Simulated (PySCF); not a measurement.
# What ωB97X and TPSSh cost for SmCl4

SmCl4 has 5 atoms, and is taken here with a charge of −1 and with spin multiplicity 1. A run at the TPSSh level (105 basis functions) took 17 s in PySCF, on 2 threads of an Intel Xeon Platinum 8259CL (Cascade Lake), building on an earlier run. Every run below took under a minute.

Neighbour distances: Sm–Cl 2.58 Å. Single points with forces, run with PySCF 2.14.0. Settings: Sm lcecp-1-SVP with ECP51, Cl def2-SVP (105 functions); density fitting; 5 f electrons in the core, outside the multiplicity; started from an earlier run. Each one ran with 2 threads of an Intel Xeon Platinum 8259CL (Cascade Lake).
- TPSSh: 17 s; energy −1875.46665 hartree, HOMO–LUMO gap 6.94 eV
- ωB97X: 19 s; energy −1875.40996 hartree, HOMO–LUMO gap 11.67 eV

No cost ratio is given, because of a start from an earlier run.

The TPSSh run was launched with `OMP_NUM_THREADS=2 python run.py`.

Each time is the wall time of a single run on a host shared with other jobs, which makes it rough. Results belong to these settings; their convergence is not shown here.
